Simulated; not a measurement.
# C4H2F3O: results and run times by method

C4H2F3O (SMILES [O+]#CC=CC(F)(F)F) has 10 atoms, and is taken here with a charge of +1 and with spin multiplicity 1. A run at the CCSD(T)/def2-SVP level (122 basis functions) finished in 32 s, on 2 threads of an Intel Xeon at 2.7 GHz. Every run below took under a minute.

Neighbour distances: C–F 1.33 Å, C–O 1.12 Å, C–C 1.36 to 1.53 Å, C–H 1.10 Å. Single points, computed with an electronic-structure code. Hardware for each run: 2 threads of an Intel Xeon at 2.7 GHz.

| Method | Basis | Energy (hartree) | Correlation energy (hartree) | Wall time | Notes |
| --- | --- | --- | --- | --- | --- |
| MP2 | def2-TZVPP (276 functions) | −527.28434 | −1.55583 | 11 s | 8 frozen orbitals |
| CCSD(T) | def2-SVP (122 functions) | −526.37298 | −1.28807 | 32 s | 8 frozen orbitals |

No cost ratio is given, since the runs differ in settings.

Another geometry was used too. Neighbour distances: C–F 1.31 to 1.33 Å, C–O 1.11 Å, C–C 1.35 to 1.53 Å, C–H 1.09 to 1.10 Å. Single point, run with an electronic-structure code. Settings: def2-SVP (122 functions); no search from other starts. r²SCAN-D4 took 2.0 s on 2 threads of an Intel Xeon at 2.7 GHz. Result: energy −527.38511 hartree.

The CCSD(T)/def2-SVP run was launched with `dft run input.yaml --threads 2 --pin off --max-ram 4350MiB --events-out events.jsonl --progress --plain --runs-dir runs`.

Times are wall-clock times, each measured once on a host shared with other jobs, which makes it rough. The times of the program are those of a development build of December 2026. Unless noted, its times include a search for a lower state from other starts. The results hold for the settings shown, and need not be converged.
